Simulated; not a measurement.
# What r²SCAN and CCSD(T) cost for C4H6FO2

C4H6FO2 (SMILES C[C+]1OCC(F)O1) has 13 atoms, and is taken here with a charge of +1 and with spin multiplicity 1. A run at the CCSD(T)/def2-SVP level (128 basis functions) took 23 s, on 2 threads of an Intel Xeon. Every run below took under a minute.

Neighbour distances: C–F 1.32 Å, C–O 1.28 to 1.46 Å, C–C 1.46 to 1.52 Å, C–H 1.10 to 1.11 Å. Single points, run with an electronic-structure code. Each run used 2 threads of an Intel Xeon.

| Method | Basis | Energy (hartree) | Correlation energy (hartree) | Wall time | Notes |
| --- | --- | --- | --- | --- | --- |
| MP2 | def2-TZVPP (301 functions) | −405.38930 | −1.33397 | 14 s | 7 frozen orbitals |
| CCSD(T) | def2-SVP (128 functions) | −404.71012 | −1.14039 | 23 s | 7 frozen orbitals |

No ratio is drawn from the two times, since the runs differ in settings.

Another geometry was used too. Neighbour distances: C–F 1.34 Å, C–O 1.28 to 1.43 Å, C–C 1.46 to 1.54 Å, C–H 1.09 to 1.10 Å. Single point, computed with an electronic-structure code. Settings: def2-SVP (128 functions); no search from other starts. r²SCAN-D4 took 2.7 s on 2 threads of an Intel Xeon. Result: energy −405.53950 hartree.

The CCSD(T)/def2-SVP run was launched with `dft run input.yaml --threads 2 --pin off --max-ram 4350MiB --events-out events.jsonl --progress --plain --runs-dir runs`.

Times are wall-clock times, each measured once on a shared host, where other jobs can slow it. The times of the program are those of a development build of December 2026. Unless noted, its times include a search for a lower state from other starts. Results belong to these settings; their convergence is not shown here.
